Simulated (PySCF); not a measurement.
# C4H9BrOSi: results and run times by method

C4H9BrOSi (SMILES Br[SiH]1CCOCC1) has 16 atoms, and is taken here as neutral and with spin multiplicity 1. A TDDFT calculation at the PBE0/def2-SVPD level (240 basis functions) took 53 s in PySCF, on 1 thread of an Arm Neoverse V1.

Neighbour distances include: Si–Br 2.25 Å, Si–C 1.88 Å, C–O 1.40 Å, C–C 1.53 Å. TDDFT calculation with polarisability, computed with PySCF 2.14.0 (with in-house routines). Settings: def2-SVPD (240 functions); density fitting; continuum solvent, acetone. CAM-B3LYP (6 singlets) took 93 s on 1 thread of an Arm Neoverse N1. Result: lowest singlet excitation 6.98 eV, HOMO–LUMO gap 9.86 eV.

Another geometry was used too. Neighbour distances include: Si–Br 2.23 Å, Si–C 1.90 Å, C–O 1.41 Å, C–C 1.53 Å. TDDFT calculation with polarisability, computed with PySCF 2.14.0 (with in-house routines). Settings: def2-SVPD (240 functions); density fitting. PBE0 (6 singlets and 2 triplets) took 53 s on 1 thread of an Arm Neoverse V1. Result: lowest singlet excitation 6.58 eV, HOMO–LUMO gap 7.70 eV.

Each time is the wall time of a single run on a host shared with other jobs, which makes it rough. The results hold for the settings shown, and need not be converged.
